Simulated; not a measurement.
AlNO2: results and run times by method

AlNO2 (SMILES N1=[O+][Al-2]=[O+]1) has 4 atoms, and is taken here as neutral and with spin multiplicity 1. A run at the CCSD(T)/def2-TZVPP level (135 basis functions) finished in 49 s, on 1 thread of an AMD EPYC (Zen 3). Every run below took under a minute.

Neighbour distances: Al–O 2.10 Å, N–O 1.27 Å. Single points, run with an electronic-structure code. Hardware for each run: 1 thread of an AMD EPYC (Zen 3).

Method   Basis                       Energy (hartree)  Correlation energy (hartree)  HOMO–LUMO gap (eV)  Dipole (D)  Wall time  Notes
PBE0     def2-TZVPD (160 functions)  −447.32840        –                             3.76                1.44        11 s       also forces
CCSD(T)  def2-TZVPP (135 functions)  −446.86889        −0.76439                      –                   –           49 s       8 frozen orbitals

No ratio is drawn from the two times, since the runs differ in settings.

The CCSD(T)/def2-TZVPP run was launched with:
    dft run input.yaml --threads 1 --pin off --max-ram 2610MiB --events-out events.jsonl --progress --plain --runs-dir runs

Times are wall-clock times, each measured once on a host shared with other jobs, which makes it rough. The times of the program are those of a development build of December 2026. Unless noted, its times include a search for a lower state from other starts. The results hold for the settings shown, and need not be converged.
